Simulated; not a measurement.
C3H7BN2Si at 3 levels of theory: results, times and hardware

C3H7BN2Si (SMILES Bc1ccn([SiH3])n1) has 14 atoms, and is taken here as neutral and with spin multiplicity 1. A run at the CCSD(T)/def2-SVP level (137 basis functions) finished in 54 s, on 2 threads of an AMD EPYC 7R43 (Zen 3). Every run below took under a minute.

Neighbour distances include: Si–N 1.80 Å, N–N 1.34 Å, C–N 1.36 to 1.39 Å, C–C 1.38 to 1.44 Å. Single points, computed with an electronic-structure code. Each run used 2 threads of an AMD EPYC 7R43 (Zen 3).

Method   Basis                       Energy (hartree)  Correlation energy (hartree)  Wall time  Notes
MP2      def2-TZVPP (326 functions)  −541.37240        −1.10553                      25 s       11 frozen orbitals
CCSD(T)  def2-SVP (137 functions)    −540.87791        −0.99439                      54 s       11 frozen orbitals

No ratio is drawn from the two times, since the runs differ in settings.

Another geometry was used too. Neighbour distances include: Si–N 1.76 Å, N–N 1.33 Å, C–N 1.33 to 1.36 Å, C–C 1.36 to 1.43 Å. Single point, run with an electronic-structure code. Settings: def2-SVP (137 functions); no search from other starts. r²SCAN-D4 took 4.2 s on 2 threads of an AMD EPYC 7R43 (Zen 3). Result: energy −541.89253 hartree, HOMO–LUMO gap 4.29 eV.

The CCSD(T)/def2-SVP run was launched with:
    dft run input.yaml --threads 2 --pin off --max-ram 5220MiB --events-out events.jsonl --progress --plain --runs-dir runs

Each time is the wall time of a single run on a shared host, where other jobs can slow it. The program was a development build of December 2026, and later builds may differ in speed. Unless noted, its times include a search for a lower state from other starts. Results belong to these settings; their convergence is not shown here.
